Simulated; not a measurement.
# What PBE0 and B2GP-PLYP cost for GeSiH3ClF2

GeSiH3ClF2 has 8 atoms, and is taken here with a charge of +1 and with spin multiplicity 2. A run at the B2GP-PLYP/def2-mTZVPP level (153 basis functions) finished in 3.6 s, on 4 threads of an Arm Neoverse V1. Every run below took under a minute.

Neighbour distances: Ge–Si 2.38 Å, Si–Cl 2.06 Å, Si–F 1.60 Å, Ge–H 1.54 Å. Single point, run with an electronic-structure code. Settings: def2-TZVPD (250 functions); unrestricted. PBE0 took 20 s on 2 threads of an Intel Xeon 6975P-C (Granite Rapids). Result: energy −3027.36301 hartree.

Another geometry was used too. Neighbour distances: Ge–Si 2.49 Å, Si–Cl 2.13 Å, Si–F 1.66 Å, Ge–H 1.61 Å. The geometry need not be a minimum. Single point, run with an electronic-structure code. Settings: def2-mTZVPP (153 functions); unrestricted; no search from other starts; density fitting. B2GP-PLYP (21 frozen orbitals) took 3.6 s on 4 threads of an Arm Neoverse V1. Result: energy −3027.00987 hartree.

The B2GP-PLYP/def2-mTZVPP run was launched with `dft run in.yaml --threads 4 --pin off --events-out ev --progress --plain --max-ram 10444MiB`.

Times are wall-clock times, each measured once on a host shared with other jobs, which makes it rough. The times of the program are those of a development build of December 2026. Unless noted, its times include a search for a lower state from other starts. The results hold for the settings shown, and need not be converged.
